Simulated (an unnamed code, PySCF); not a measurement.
# What CCSD(T) cost for C5H5NOS

C5H5NOS (SMILES Cc1ncc(C=O)s1) has 13 atoms, and is taken here as neutral and with spin multiplicity 1. A run at the CCSD(T)/def2-SVP level (141 basis functions) took 78 s in the unnamed code, on 2 threads of an Intel Xeon at 2.5 GHz (Skylake/Cascade Lake).

Neighbour distances include: C–S 1.74 to 1.75 Å, C–O 1.20 Å, C–N 1.29 to 1.34 Å, C–C 1.38 to 1.48 Å. NMR calculations, run with PySCF 2.14.0 (with in-house routines). Settings: pcSseg-1 (168 functions); density fitting.
- PBE: mean C shielding 45.9 ppm, mean H shielding 26.23 ppm, HOMO–LUMO gap 2.89 eV
- PBE0 (continuum solvent, tetrahydrofuran): mean C shielding 45.6 ppm, mean H shielding 26.14 ppm, HOMO–LUMO gap 5.34 eV

Another geometry was used too. Neighbour distances include: C–S 1.73 to 1.74 Å, C–O 1.21 Å, C–N 1.31 to 1.35 Å, C–C 1.38 to 1.49 Å. Single points, computed with the unnamed code. Hardware for each run: 2 threads of an Intel Xeon at 2.5 GHz (Skylake/Cascade Lake).
- MP2 (def2-TZVPP, 329 functions; 12 frozen orbitals): 38 s; energy −720.60706 hartree, correlation energy −1.39366 hartree
- CCSD(T) (def2-SVP, 141 functions; 12 frozen orbitals): 78 s; energy −719.92258 hartree, correlation energy −1.21831 hartree

No cost ratio is given, since the runs differ in settings.

Another geometry was used too. Neighbour distances include: C–S 1.74 to 1.75 Å, C–O 1.21 Å, C–N 1.29 to 1.34 Å, C–C 1.38 to 1.48 Å. Single point, run with the unnamed code. Settings: def2-SVP (141 functions); no search from other starts. r²SCAN-D4 took 5.7 s on 2 threads of an Intel Xeon at 2.5 GHz (Skylake/Cascade Lake). Result: energy −721.13181 hartree, HOMO–LUMO gap 3.32 eV.

The CCSD(T)/def2-SVP run was launched with `dft run input.yaml --threads 2 --pin off --max-ram 5220MiB --events-out events.jsonl --progress --plain --runs-dir runs`.

Times are wall-clock times, each measured once on a shared host, where other jobs can slow it. The times of the unnamed code are those of a development build of December 2026. Unless noted, its times include a search for a lower state from other starts. The results hold for the settings shown, and need not be converged.
